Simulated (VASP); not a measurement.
# Al4N5: results and run times by method

The system is a slab of composition Al4N5. A run at the r²SCAN level (9 atoms, 9×9×1 k mesh) finished in 2.3 h in VASP, with 1 MPI rank on a virtual AMD Turin.

Cell: 9 atoms, edges of 6.242, 6.242 and 15.500 Å, angles of 90°, 90° and 120°. Single point with forces, stress, populations and fields on a grid, computed with VASP 6.6.1. Settings: plane waves to 520 eV with PAW (Al, N); a 6×6×1 k mesh; spin-polarised. PBE-D3(BJ) took 11 min with 1 MPI rank on an Intel Xeon. Result: gap 1.77 eV, largest force 0.321 eV/Å, net moment 3.00 μB.

Another structure of this composition: 9 atoms, edges of 3.107, 3.107 and 27.057 Å, angles of 90°, 90° and 120°. Single point with forces, stress and populations, run with VASP 6.6.1. Settings: plane waves to 520 eV with PAW (Al, N); a 9×9×1 k mesh; spin-polarised. r²SCAN took 2.3 h with 1 MPI rank on a virtual AMD Turin. Result: no gap, largest force 2.170 eV/Å, net moment 1.58 μB.

The forces show that the atoms are well away from equilibrium. The time of r²SCAN includes a first step with PBE, which took 23 min. A busy host probably lengthened the run of r²SCAN.

Each step of the r²SCAN run was launched with `mpirun -np 1 vasp_std > vasp.out`.

Times are wall-clock times, each measured once on a shared host, where other jobs can slow it. Gaps lie between the cell's highest filled and lowest empty level on the k mesh. Results belong to these settings; their convergence is not shown here.
